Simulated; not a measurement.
# NaAl47O71: results and run times by method

The system is a supercell of composition NaAl47O71. A run at the HSE06 level (119 atoms, 1×1×1 shifted k mesh) took 39 s, on one NVIDIA H100 GPU and 4 threads of an AMD EPYC 7R13 (Zen 3).

Cell: 119 atoms, edges of 9.548, 9.548 and 13.014 Å, angles of 90°, 90° and 120°, 8.63 Å³ per atom. Single point with forces, populations and analysis of states, run with an electronic-structure code. Settings: plane waves to 420 eV with PAW; a 1×1×1 shifted k mesh; no spin polarisation; symmetry off. HSE06 took 39 s on one NVIDIA H100 GPU and 4 threads of an AMD EPYC 7R13 (Zen 3). Result: gap 5.30 eV, largest force 0.315 eV/Å.

Starting cell: 119 atoms, edges of 9.548, 9.548 and 13.014 Å, angles of 90°, 90° and 120°, 8.63 Å³ per atom. Its atoms' positions may differ from those above. Relaxation of the atoms, computed with an electronic-structure code. Further output: populations. Settings: plane waves to 420 eV with PAW; a 1×1×1 shifted k mesh; no spin polarisation; symmetry off. PBEsol took 20 s on one NVIDIA H100 GPU and 4 threads of an AMD EPYC 7R13 (Zen 3). Result: gap 2.78 eV.

The HSE06 run was launched with `dft run in.yaml --threads 4 --pin off --max-ram 42750MiB --runs-dir r --events-out ev --progress --plain --backend cuda --devices 0, --max-vram 37GiB`.

Each time is the wall time of a single run on a shared host, where other jobs can slow it. Other jobs may have used the GPU too. The times of the program are those of a development build of December 2026. Gaps lie between the cell's highest filled and lowest empty level on the k mesh. The 1×1×1 mesh is coarse, and a denser one would cost more. Results belong to these settings; their convergence is not shown here.
